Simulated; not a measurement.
# How long does r²SCAN take for C2H5O2?

C2H5O2 (SMILES OC1C[OH+]1) has 9 atoms, and is taken here with a charge of +1 and with spin multiplicity 1. A run at the r²SCAN-D4/def2-SVP level (81 basis functions) finished in 1.1 s, on 2 threads of an Arm Neoverse V1.

Neighbour distances: C–O 1.29 to 1.65 Å, C–C 1.47 Å, O–H 0.97 to 0.98 Å, C–H 1.08 to 1.09 Å. Single points, computed with an electronic-structure code. Each one ran with 2 threads of an Arm Neoverse V1.

| Method | Basis | Energy (hartree) | Wall time | Notes |
| --- | --- | --- | --- | --- |
| r²SCAN-D4 | def2-SVP (81 functions) | −229.03432 | 1.1 s | no search from other starts |
| HF | STO-3G (25 functions) | −225.13659 | 0.10 s |  |

No ratio is drawn from the two times, since the runs differ in settings.

The r²SCAN-D4/def2-SVP run was launched with `dft run input.yaml --threads 2 --pin off --max-ram 4350MiB --events-out events.jsonl --progress --plain --runs-dir runs`.

Each time is the wall time of a single run on a shared host, where other jobs can slow it. The times of the program are those of a development build of December 2026. Unless noted, its times include a search for a lower state from other starts. The results hold for the settings shown, and need not be converged.
